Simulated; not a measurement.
# Timings for C2H8ClNSi: PBE, CCSD(T) and more

C2H8ClNSi (SMILES CC(Cl)[SiH2]N) has 13 atoms, and is taken here as neutral and with spin multiplicity 1. A run at the CCSD(T)/def2-TZVPP level (289 basis functions) needed 3.6 min, on 4 threads of an Arm Neoverse V2. Every run below took under five minutes.

Neighbour distances include: C–Cl 1.81 Å, Si–N 1.71 Å, Si–C 1.89 Å, C–C 1.51 Å. Single points, computed with an electronic-structure code. Hardware for each run: 4 threads of an Arm Neoverse V2.

| Method | Basis | Energy (hartree) | Correlation energy (hartree) | HOMO–LUMO gap (eV) | Dipole (D) | Wall time | Notes |
| --- | --- | --- | --- | --- | --- | --- | --- |
| PBE-D4 | def2-TZVPP (289 functions) | −885.07123 | – | 5.40 | 1.78 | 2.8 s | also forces |
| r²SCAN-D4 | def2-TZVPP (289 functions) | −885.44911 | – | 6.03 | 1.88 | 5.5 s | also forces |
| PBE0-D4 | def2-TZVPP (289 functions) | −885.15689 | – | 7.72 | – | 3.3 s |  |
| ωB97M-V | def2-TZVPP (289 functions) | −885.46961 | – | 11.59 | 1.82 | 13 s | also forces |
| ωB97X-V | def2-TZVPP (289 functions) | −885.43393 | – | 12.10 | – | 8.5 s |  |
| B2PLYP | def2-TZVPP (289 functions) | −885.21222 | – | – | – | 6.5 s | 13 frozen orbitals |
| MP2 | def2-QZVPP (551 functions) | −884.36726 | −0.94935 | – | – | 26 s | 13 frozen orbitals |
| CCSD(T) | def2-TZVPP (289 functions) | −884.36852 | −0.97917 | – | – | 3.6 min | 13 frozen orbitals |

At the same numerical settings on the same kind of machine, r²SCAN-D4/def2-TZVPP took about 2.0 times as long as PBE-D4/def2-TZVPP, and ωB97M-V/def2-TZVPP about 4.5 times. No ratio to PBE-D4/def2-TZVPP is drawn for the other higher levels, since the runs differ in settings.

The CCSD(T)/def2-TZVPP run was launched with `dft run in.yaml --threads 4 --pin off --events-out ev --progress --plain --max-ram 10444MiB`.

Each time is the wall time of a single run on a host shared with other jobs, which makes it rough. The times of the program are those of a development build of December 2026. Unless noted, its times include a search for a lower state from other starts. Results belong to these settings; their convergence is not shown here.
